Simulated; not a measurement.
# What r²SCAN and PBE0 cost for SnSiNH2F

SnSiNH2F (SMILES F[SiH2][N]=[Sn]) has 6 atoms, and is taken here as neutral and with spin multiplicity 3, which need not be its ground state. A run at the PBE0/def2-TZVPD level (194 basis functions) took 35 s, on 2 threads of an AMD EPYC 7R43 (Zen 3). Every run below took under a minute.

Neighbour distances: Sn–N 1.87 Å, Si–F 1.63 Å, Si–N 1.70 Å, Si–H 1.49 Å. Single point, computed with an electronic-structure code. Settings: def2-TZVPD (194 functions); unrestricted; core potential. PBE0 took 35 s on 2 threads of an AMD EPYC 7R43 (Zen 3). Result: energy −659.37920 hartree.

Another geometry was used too. Neighbour distances: Sn–N 1.84 Å, Si–F 1.61 Å, Si–N 1.72 Å, Si–H 1.46 Å. Single point, run with an electronic-structure code. Settings: def2-SVP (82 functions); unrestricted; no search from other starts; core potential. r²SCAN-D4 took 9.9 s on 2 threads of an AMD EPYC 7R43 (Zen 3). Result: energy −659.31750 hartree.

The PBE0/def2-TZVPD run was launched with `dft run input.yaml --threads 2 --pin off --max-ram 4350MiB --events-out events.jsonl --progress --plain --runs-dir runs`.

Times are wall-clock times, each measured once on a shared host, where other jobs can slow it. The times of the program are those of a development build of December 2026. Unless noted, its times include a search for a lower state from other starts. Results belong to these settings; their convergence is not shown here.
